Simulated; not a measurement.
Timings for Ba3Zr2O7: PBE, HSE06 and more

The system is a crystal of composition Ba3Zr2O7. A run at the HSE06 level (12 atoms, 6×6×6 k mesh) finished in 6.2 min, on one NVIDIA H100 GPU and 2 threads of an AMD EPYC 7R13 (Zen 3). Every run below took under ten minutes.

Cell: 12 atoms, space group I4/mmm, edges of 11.324 Å, angles of 158.6°, 158.6° and 30.4°, 16.09 Å³ per atom. Single points with forces, stress and bands on a path, run with an electronic-structure code. Settings: no spin polarisation. Each one ran with one NVIDIA H100 GPU and 2 threads of an AMD EPYC 7R13 (Zen 3).

Method  Basis        k mesh  Gap (eV)  Pressure (GPa)  Largest force (eV/Å)  Wall time  Notes
PBE     PAW, 420 eV  8×8×8   3.22      2.1             0.154                 18 s
r²SCAN  PAW, 500 eV  8×8×8   3.72      0.0             0.001                 16 s
HSE06   PAW, 420 eV  6×6×6   4.69      −1.3            0.150                 6.2 min    also fields on a grid
PBE0    PAW, 420 eV  6×6×6   5.44      −1.3            0.146                 7.3 min

No ratio to PBE is drawn for r²SCAN, HSE06 or PBE0, since the runs differ in settings.

Starting cell: 12 atoms, space group I4/mmm, edges of 11.367 Å, angles of 158.6°, 158.6° and 30.5°, 16.33 Å³ per atom. Relaxations of cell and atoms, run with an electronic-structure code. Settings: an 8×8×8 k mesh; no spin polarisation. Each one ran with one NVIDIA H100 GPU and 2 threads of an AMD EPYC 7R13 (Zen 3).

Method  Basis        Relaxed volume (Å³/atom)  Gap (eV)  Wall time  Notes
PBEsol  PAW, 420 eV  15.76                     3.15      83 s       also fields on a grid
r²SCAN  PAW, 500 eV  16.09                     3.72      33 s

No cost ratio is given, since the runs differ in settings.

Times are wall-clock times, each measured once on a shared host, where other jobs can slow it. Other jobs may have used the GPU too. The times of the program are those of a development build of December 2026. Gaps are read on the k mesh, which can miss the band edges. Results belong to these settings; their convergence is not shown here.
